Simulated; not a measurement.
# Timings for SrBeBr4: PBEsol and r²SCAN

The system is a crystal of composition SrBeBr4. A relaxation of cell and atoms at the r²SCAN+rVV10 level (6 atoms, 4×6×4 k mesh) needed 6.3 min, on 2 threads of an Arm Neoverse V2. Every run below took under ten minutes.

Starting cell: 6 atoms, space group P2/m, edges of 6.387, 3.982 and 6.446 Å, angles of 90°, 92.5° and 90°, 27.29 Å³ per atom. Relaxation of cell and atoms, run with an electronic-structure code. Settings: plane waves to 500 eV with PAW; a 4×6×4 k mesh; no spin polarisation. r²SCAN+rVV10 took 6.3 min on 2 threads of an Arm Neoverse V2. Result: relaxed volume 29.53 Å³/atom, gap 3.62 eV.

Starting cell: 6 atoms, edges of 6.996, 4.137 and 6.997 Å, angles of 90°, 103.9° and 90°, 32.76 Å³ per atom. Relaxation of cell and atoms, run with an electronic-structure code. Settings: plane waves to 420 eV with PAW; a 4×6×4 k mesh; no spin polarisation. PBEsol took 98 s on 2 threads of an Arm Neoverse V2. Result: relaxed volume 27.29 Å³/atom, gap 2.66 eV.

The r²SCAN+rVV10 run was launched with `dft run input.yaml --threads 2 --pin off --max-ram 2211MiB --backend cpu --events-out ev --progress --plain --runs-dir out`.

Each time is the wall time of a single run on a shared host, where other jobs can slow it. The times of the program are those of a development build of December 2026. Gaps are read on the k mesh, which can miss the band edges. Results belong to these settings; their convergence is not shown here.
